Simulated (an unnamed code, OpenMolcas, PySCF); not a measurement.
# Timings for C6H12: PBE, CCSD(T) and more

C6H12 (SMILES CCC=CCC) has 18 atoms, and is taken here as neutral and with spin multiplicity 1. A run at the CCSD(T)/def2-TZVPP level (354 basis functions) took 17 s in the unnamed code, on one NVIDIA H100 GPU and 2 threads of an AMD EPYC 7R13 (Zen 3).

Neighbour distances: C–C 1.33 to 1.52 Å, C–H 1.09 to 1.10 Å. Single points, run with the unnamed code. Each one ran with one NVIDIA H100 GPU and 2 threads of an AMD EPYC 7R13 (Zen 3).

| Method | Basis | Energy (hartree) | Correlation energy (hartree) | HOMO–LUMO gap (eV) | Wall time | Notes |
| --- | --- | --- | --- | --- | --- | --- |
| BLYP-D4 | def2-TZVPP (354 functions) | −235.82156 | – | 5.37 | 5.5 s |  |
| revPBE-D4 | def2-TZVPP (354 functions) | −235.90141 | – | 5.42 | 11 s |  |
| B97M-V | def2-TZVPP (354 functions) | −235.94419 | – | 5.89 | 9.5 s |  |
| r²SCAN-D4 | def2-TZVPP (354 functions) | −235.78519 | – | 5.84 | 11 s | also forces |
| HSE06-D4 | def2-TZVPP (354 functions) | −235.63322 | – | 6.73 | 8.5 s |  |
| PBE0-D4 | def2-TZVPP (354 functions) | −235.64918 | – | 7.51 | 6.0 s |  |
| ωB97X-V | def2-TZVPP (354 functions) | −235.86842 | – | 11.99 | 14 s |  |
| PBE-QIDH | def2-TZVPP (354 functions) | −235.60697 | – | – | 12 s | 6 frozen orbitals |
| MP2 | def2-QZVPP (702 functions) | −235.37430 | −1.09422 | – | 18 s | 6 frozen orbitals |
| RPA@PBE | def2-TZVPP (354 functions) | −235.95178 | −1.73760 | – | 17 s | 6 frozen orbitals |
| CCSD(T) | def2-TZVPP (354 functions) | −235.40803 | −1.13895 | – | 17 s | 6 frozen orbitals |

No ratio to BLYP-D4/def2-TZVPP is drawn for the higher levels, because of different settings or a GPU on a shared host. A busy host probably lengthened these runs.

Another geometry was used too. Neighbour distances: C–C 1.33 to 1.53 Å, C–H 1.09 to 1.10 Å. Single points, computed with PySCF 2.14.0. Settings: 6-31G* (108 functions). Hardware for each run: 1 thread of an Intel Xeon at 2.7 GHz.

| Method | Energy (hartree) | Correlation energy (hartree) | HOMO–LUMO gap (eV) | Dipole (D) | Notes |
| --- | --- | --- | --- | --- | --- |
| PBE | −235.49411 | – | 5.57 | 0.21 |  |
| r²SCAN | −235.67713 | – | 6.00 | 0.21 |  |
| PBE0 | −235.54540 | – | 7.78 | 0.19 |  |
| CCSD(T) | −235.04587 | −0.87121 | – | – | 6 frozen orbitals |

Another geometry was used too. Neighbour distances: C–C 1.32 to 1.53 Å, C–H 1.08 to 1.09 Å. Single points, computed with OpenMolcas 26.06.

| Method | Basis | Energy (hartree) | Correlation energy (hartree) | HOMO–LUMO gap (eV) | Hardware | Notes |
| --- | --- | --- | --- | --- | --- | --- |
| OPBE | 6-311++G** (216 functions) | −235.80998 | – | 5.28 | 1 thread, Intel Xeon Platinum 8488C (Sapphire Rapids) | RICD fitting |
| MP2 | ANO-S-VDZP (144 functions) | −234.95112 | −0.72521 | – | 1 thread, Arm Neoverse V1 | 8 frozen orbitals |

The CCSD(T)/def2-TZVPP run was launched with `dft run in.yaml --threads 2 --pin off --events-out ev --progress --plain --max-ram 32768MiB --backend cuda --devices 0, --max-vram 18GiB`.

Times are wall-clock times, each measured once on a shared host, where other jobs can slow it. Other jobs may have used the GPU too. The unnamed code was a development build of December 2026, and later builds may differ in speed. Unless noted, its times include a search for a lower state from other starts. Results belong to these settings; their convergence is not shown here.
